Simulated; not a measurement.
# Timings for CsNO3: PBE and r²SCAN

The system is a crystal of composition CsNO3. A run at the r²SCAN level (10 atoms, 4×6×4 k mesh) finished in 38 s, on 1 thread of an Intel Xeon 6975P-C (Granite Rapids).

Cell: 10 atoms, space group Pmn2_1, edges of 5.989, 4.888 and 7.796 Å, angles of 90°, 22.82 Å³ per atom. Single points with forces and stress, run with an electronic-structure code. Settings: a 4×6×4 k mesh; no spin polarisation. Each run used 1 thread of an Intel Xeon 6975P-C (Granite Rapids).
- PBE (plane waves to 420 eV with PAW; also bands on a path, DOS, Bader charges, populations and fields on a grid): 3.2 min; gap 3.38 eV, pressure 0.0 GPa, largest force 0.002 eV/Å
- r²SCAN (plane waves to 500 eV with PAW): 38 s; gap 3.90 eV, pressure −1.8 GPa, largest force 0.664 eV/Å

No ratio is drawn from the two times, since the runs differ in settings.

The r²SCAN run was launched with `dft run input.yaml --threads 1 --pin off --max-ram 2560MiB --backend cpu --events-out ev --progress --plain --runs-dir out`.

Each time is the wall time of a single run on a shared host, where other jobs can slow it. The times of the program are those of a development build of December 2026. Gaps are read on the k mesh, which can miss the band edges. The results hold for the settings shown, and need not be converged.
